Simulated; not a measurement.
CH4LiSi at 2 levels of theory: results, times and hardware

CH4LiSi (SMILES [Li][CH2][SiH2+]) has 7 atoms, and is taken here with a charge of +1 and with spin multiplicity 3, which need not be its ground state. A run at the PBE0/def2-TZVPD level (133 basis functions) needed 2.4 s, on 2 threads of an Arm Neoverse V2. Every run below took under ten seconds.

Neighbour distances: Si–C 1.72 Å, Li–C 2.13 Å, Si–H 1.47 Å, C–H 1.09 Å. Single point, computed with an electronic-structure code. Settings: def2-TZVPD (133 functions); unrestricted. PBE0 took 2.4 s on 2 threads of an Arm Neoverse V2. Result: energy −336.97751 hartree.

Another geometry was used too. Neighbour distances: Si–C 1.80 Å, Li–C 2.08 Å, Si–H 1.46 Å, C–H 1.09 Å. Single point, computed with an electronic-structure code. Settings: def2-SVP (61 functions); unrestricted; no search from other starts. r²SCAN-D4 took 1.2 s on 2 threads of an Arm Neoverse V2. Result: energy −336.97082 hartree.

The PBE0/def2-TZVPD run was launched with:
    dft run input.yaml --threads 2 --pin off --max-ram 4350MiB --events-out events.jsonl --progress --plain --runs-dir runs

Each time is the wall time of a single run on a shared host, where other jobs can slow it. The program was a development build of December 2026, and later builds may differ in speed. Unless noted, its times include a search for a lower state from other starts. Results belong to these settings; their convergence is not shown here.
